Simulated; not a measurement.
# Rb2GeF6: results and run times by method

The system is a crystal of composition Rb2GeF6. A run at the HSE06 level (9 atoms, 6×6×4 k mesh) needed 2.2 min, on one NVIDIA H100 GPU and 2 threads of an AMD EPYC 7R13 (Zen 3).

Cell: 9 atoms, space group P-3m1, edges of 5.826, 5.826 and 4.773 Å, angles of 90°, 90° and 120°, 15.59 Å³ per atom. Single points with forces and stress, computed with an electronic-structure code. Settings: no spin polarisation.
- PBE (plane waves to 420 eV with PAW; 6×6×6 mesh; also bands on a path): 8.5 s on 2 threads of an AMD EPYC 7R13 (Zen 3); gap 6.35 eV, pressure 4.5 GPa, largest force 0.559 eV/Å
- r²SCAN (plane waves to 500 eV with PAW; 6×6×4 mesh): 10 s on 2 threads of an Arm Neoverse V1; gap 7.25 eV, pressure 0.0 GPa, largest force 0.002 eV/Å
- HSE06 (plane waves to 420 eV with PAW; 6×6×4 mesh; also bands on a path): 2.2 min on one NVIDIA H100 GPU and 2 threads of an AMD EPYC 7R13 (Zen 3); gap 8.70 eV, pressure 1.0 GPa, largest force 0.128 eV/Å
- PBE0 (plane waves to 420 eV with PAW; 6×6×4 mesh; also bands on a path): 89 s on one NVIDIA H100 GPU and 2 threads of an AMD EPYC 7R13 (Zen 3); gap 9.47 eV, pressure 0.9 GPa, largest force 0.124 eV/Å

No ratio to PBE is drawn for r²SCAN, HSE06 or PBE0, since the runs differ in hardware and settings.

Starting cell: 9 atoms, space group P-3m1, edges of 5.973, 5.973 and 4.985 Å, angles of 90°, 90° and 120°, 17.11 Å³ per atom. Relaxation of cell and atoms, computed with an electronic-structure code. Settings: plane waves to 500 eV with PAW; a 6×6×6 k mesh; no spin polarisation. r²SCAN took 39 s on 2 threads of an AMD EPYC 7R13 (Zen 3). Result: relaxed volume 15.59 Å³/atom, gap 7.25 eV.

The r²SCAN (relaxation) run was launched with `dft run input.yaml --threads 2 --pin off --max-ram 18432MiB --backend cpu --events-out ev --progress --plain --runs-dir out`.

Times are wall-clock times, each measured once on a shared host, where other jobs can slow it. Other jobs may have used the GPU too. The times of the program are those of a development build of December 2026. Gaps are read on the k mesh, which can miss the band edges. Results belong to these settings; their convergence is not shown here.
